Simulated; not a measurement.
How long does CCSD(T) take for Li8?

Li8 has 8 atoms, and is taken here as neutral and with spin multiplicity 1. A run at the CCSD(T)/def2-TZVPPD level (176 basis functions) needed 32 s, on 4 threads of an Arm Neoverse V2, building on an earlier run. Every run below took under a minute.

Neighbour distances: Li–Li 2.86 to 3.12 Å. Single points, computed with an electronic-structure code. Settings: no search from other starts; started from an earlier run. Hardware for each run: 4 threads of an Arm Neoverse V2.

Method   Basis                        Energy (hartree)  Correlation energy (hartree)  HOMO–LUMO gap (eV)  Wall time  Notes
PBE      def2-TZVPD (136 functions)   −59.96546         –                             0.61                1.4 s
r²SCAN   def2-TZVPD (136 functions)   −60.09350         –                             0.73                2.9 s
PBE0     def2-TZVPD (136 functions)   −59.99410         –                             1.51                1.4 s
CCSD(T)  def2-TZVPPD (176 functions)  −60.01285         −0.46414                      –                   32 s       no frozen orbitals

No ratio to PBE/def2-TZVPD is drawn for r²SCAN/def2-TZVPD, PBE0/def2-TZVPD or CCSD(T)/def2-TZVPPD, because of different settings or a start from an earlier run.

The CCSD(T)/def2-TZVPPD run was launched with:
    dft run in.yaml --threads 4 --pin off --events-out ev --progress --plain --max-ram 3916MiB

Each time is the wall time of a single run on a host shared with other jobs, which makes it rough. The times of the program are those of a development build of December 2026. The results hold for the settings shown, and need not be converged.
